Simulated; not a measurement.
# C4H5FN2 at 3 levels of theory: results, times and hardware

C4H5FN2 (SMILES Nc1c[nH]c(F)c1) has 12 atoms, and is taken here as neutral and with spin multiplicity 1. A run at the CCSD(T)/def2-SVP level (123 basis functions) finished in 51 s, on 2 threads of an Intel Xeon at 2.5 GHz (Skylake/Cascade Lake).

Neighbour distances include: C–F 1.33 Å, C–N 1.35 to 1.40 Å, C–C 1.38 to 1.44 Å, N–H 1.01 to 1.02 Å. Single points, computed with an electronic-structure code. Each one ran with 2 threads of an Intel Xeon at 2.5 GHz (Skylake/Cascade Lake).

| Method | Basis | Energy (hartree) | Correlation energy (hartree) | Wall time | Notes |
| --- | --- | --- | --- | --- | --- |
| MP2 | def2-TZVPP (287 functions) | −364.12109 | −1.29211 | 26 s | 7 frozen orbitals |
| CCSD(T) | def2-SVP (123 functions) | −363.51671 | −1.10769 | 51 s | 7 frozen orbitals |

No cost ratio is given, since the runs differ in settings.

Another geometry was used too. Neighbour distances include: C–F 1.34 Å, C–N 1.35 to 1.39 Å, C–C 1.36 to 1.42 Å, N–H 1.01 Å. Single point, run with an electronic-structure code. Settings: def2-SVP (123 functions); no search from other starts. r²SCAN-D4 took 5.4 s on 2 threads of an Intel Xeon at 2.5 GHz (Skylake/Cascade Lake). Result: energy −364.29387 hartree, HOMO–LUMO gap 5.07 eV.

The CCSD(T)/def2-SVP run was launched with `dft run input.yaml --threads 2 --pin off --max-ram 5220MiB --events-out events.jsonl --progress --plain --runs-dir runs`.

Each time is the wall time of a single run on a host shared with other jobs, which makes it rough. The times of the program are those of a development build of December 2026. Unless noted, its times include a search for a lower state from other starts. The results hold for the settings shown, and need not be converged.
